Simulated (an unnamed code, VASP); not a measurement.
# Timings for GeSi31: PBE, HSE06 and more

The system is a supercell of composition GeSi31 with a charge of +1 per cell. A run at the HSE06 level (32 atoms, 1×1×1 shifted k mesh) took 38 min in VASP, with 1 MPI rank on an Intel Xeon Platinum 8375C (Ice Lake).

Cell: 32 atoms, edges of 9.474 Å, angles of 109.5°, 20.46 Å³ per atom. Single points with forces, stress and populations, computed with VASP 6.6.1. Settings: plane waves to 410 eV with PAW (Ge_d, Si); spin-polarised; total moment held.
- PBE (1×1×1 mesh): 2.6 min with 1 MPI rank on an Intel Xeon; largest force 0.300 eV/Å, net moment 1.00 μB
- HSE06 (1×1×1 shifted mesh; PRECFOCK = Fast; also field gradients): 38 min with 1 MPI rank on an Intel Xeon Platinum 8375C (Ice Lake); largest force 0.133 eV/Å, net moment 1.00 μB

No ratio is drawn from the two times, since the runs differ in hardware and settings. The time of HSE06 includes a first step with PBE, which took 5.1 min.

The cell is the same as above. Single points with forces, run with the unnamed code. Settings: a 1×1×1 shifted k mesh; spin-polarised; total moment held. Hardware for each run: 8 threads of an Arm Neoverse V2.
- LDA (plane waves to 420 eV with PAW (an earlier set)): gap 0.11 eV, largest force 0.094 eV/Å, net moment 1.00 μB
- r²SCAN (plane waves to 500 eV with PAW (an earlier set)): gap 0.18 eV, largest force 0.093 eV/Å, net moment 1.00 μB

Each step of the HSE06 run was launched with `mpirun -np 1 vasp_std > vasp.out`.

Each time is the wall time of a single run on a shared host, where other jobs can slow it. Gaps lie between the cell's highest filled and lowest empty level on the k mesh. The 1×1×1 mesh is coarse, and a denser one would cost more. The results hold for the settings shown, and need not be converged.
